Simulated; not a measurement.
C2H4OS2: results and run times by method

C2H4OS2 (SMILES S=COCS) has 9 atoms, and is taken here as neutral and with spin multiplicity 1. A run at the CCSD(T)/def2-TZVPP level (233 basis functions) needed 53 s, on 4 threads of an Intel Xeon Platinum 8488C (Sapphire Rapids). Every run below took under a minute.

Neighbour distances: C–S 1.61 to 1.80 Å, C–O 1.33 to 1.42 Å, S–H 1.34 Å, C–H 1.09 Å. Single points, computed with an electronic-structure code. Each run used 4 threads of an Intel Xeon Platinum 8488C (Sapphire Rapids).

Method     Basis                       Energy (hartree)  Correlation energy (hartree)  HOMO–LUMO gap (eV)  Dipole (D)  Wall time  Notes
PBE-D4     def2-TZVPP (233 functions)  −949.77359        –                             2.82                3.27        1.5 s      also forces
r²SCAN-D4  def2-TZVPP (233 functions)  −950.14861        –                             3.18                3.39        2.3 s      also forces
B3LYP-D4   def2-TZVPP (233 functions)  −950.33277        –                             4.51                3.33        2.8 s      also forces
PBE0-D4    def2-TZVPP (233 functions)  −949.83741        –                             4.97                –           1.8 s
ωB97X-V    def2-TZVPP (233 functions)  −950.11155        –                             9.55                –           4.1 s
B2PLYP     def2-TZVPP (233 functions)  −949.91128        –                             –                   –           3.4 s      13 frozen orbitals
MP2        def2-QZVPP (431 functions)  −949.04925        −0.98115                      –                   –           17 s       13 frozen orbitals
CCSD(T)    def2-TZVPP (233 functions)  −949.03768        −0.99906                      –                   –           53 s       13 frozen orbitals

At the same numerical settings on the same kind of machine, r²SCAN-D4/def2-TZVPP took about 1.5 times as long as PBE-D4/def2-TZVPP, and B3LYP-D4/def2-TZVPP about 1.8 times. No ratio to PBE-D4/def2-TZVPP is drawn for the other higher levels, since the runs differ in settings.

The CCSD(T)/def2-TZVPP run was launched with:
    dft run in.yaml --threads 4 --pin off --events-out ev --progress --plain --max-ram 10444MiB

Each time is the wall time of a single run on a shared host, where other jobs can slow it. The times of the program are those of a development build of December 2026. Unless noted, its times include a search for a lower state from other starts. The results hold for the settings shown, and need not be converged.
